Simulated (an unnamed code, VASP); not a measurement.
Lu: LDA and r²SCAN

The system is a crystal of composition Lu. A run at the r²SCAN level (1 atom, 13×13×13 k mesh) needed 42 s in the unnamed code, on 1 thread of an Arm Neoverse N1, building on an earlier run.

Cell: 1 atom, space group I4/mmm, edges of 5.543 Å, angles of 136.2°, 136.2° and 63.7°, 80.53 Å³ per atom. Single point with fields on a grid, computed with VASP 6.6.1. Settings: plane waves to 600 eV with PAW (Lu); an 8×8×8 k mesh; no spin polarisation; LDA. Result: no gap, pressure −5.3 GPa.

Another cell: 1 atom, space group I4/mmm, edges of 3.225 Å, angles of 104.7°, 104.7° and 119.6°, 25.21 Å³ per atom. Single point with forces, stress, bands on a path, DOS, Bader charges, populations and fields on a grid, run with the unnamed code. Settings: plane waves to 500 eV with PAW; a 13×13×13 k mesh; no spin polarisation; started from an earlier run. r²SCAN took 42 s on 1 thread of an Arm Neoverse N1. Result: no gap, pressure 8.7 GPa.

The r²SCAN run was launched with:
    dft run input.yaml --threads 1 --pin off --max-ram 2560MiB --backend cpu --events-out ev --progress --plain --runs-dir out

Times are wall-clock times, each measured once on a shared host, where other jobs can slow it. The unnamed code was a development build of December 2026, and later builds may differ in speed. Results belong to these settings; their convergence is not shown here.
